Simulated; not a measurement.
# The cost of calculations on C3H6O3

C3H6O3 (SMILES COC(O)C=O) has 12 atoms, and is taken here as neutral and with spin multiplicity 1. A run at the CCSD(T)/def2-TZVPP level (270 basis functions) finished in 5.2 min, on 4 threads of an Arm Neoverse V2. Every run below took under ten minutes.

Neighbour distances: C–O 1.20 to 1.41 Å, C–C 1.52 Å, O–H 0.97 Å, C–H 1.09 to 1.11 Å. Single points, run with an electronic-structure code. Each run used 4 threads of an Arm Neoverse V2.

| Method | Basis | Energy (hartree) | Correlation energy (hartree) | HOMO–LUMO gap (eV) | Dipole (D) | Wall time | Notes |
| --- | --- | --- | --- | --- | --- | --- | --- |
| PBE-D4 | def2-TZVPP (270 functions) | −343.33406 | – | 3.94 | 1.95 | 3.0 s | also forces |
| r²SCAN-D4 | def2-TZVPP (270 functions) | −343.53611 | – | 4.49 | 2.06 | 5.0 s | also forces |
| B3LYP-D4 | def2-TZVPP (270 functions) | −343.73297 | – | 6.26 | 2.15 | 4.7 s | also forces |
| PBE0-D4 | def2-TZVPP (270 functions) | −343.34076 | – | 6.76 | – | 3.0 s |  |
| ωB97X-V | def2-TZVPP (270 functions) | −343.60775 | – | 11.68 | – | 7.5 s |  |
| B2PLYP | def2-TZVPP (270 functions) | −343.46580 | – | – | – | 6.0 s | 6 frozen orbitals |
| MP2 | def2-QZVPP (522 functions) | −343.10669 | −1.28794 | – | – | 30 s | 6 frozen orbitals |
| CCSD(T) | def2-TZVPP (270 functions) | −343.07867 | −1.27568 | – | – | 5.2 min | 6 frozen orbitals |

On like hardware and at like settings, r²SCAN-D4/def2-TZVPP took about 1.6 times as long as PBE-D4/def2-TZVPP, and B3LYP-D4/def2-TZVPP about 1.6 times. No ratio to PBE-D4/def2-TZVPP is drawn for the other higher levels, since the runs differ in settings.

The CCSD(T)/def2-TZVPP run was launched with `dft run in.yaml --threads 4 --pin off --events-out ev --progress --plain --max-ram 10444MiB`.

Each time is the wall time of a single run on a host shared with other jobs, which makes it rough. The times of the program are those of a development build of December 2026. Unless noted, its times include a search for a lower state from other starts. The results hold for the settings shown, and need not be converged.
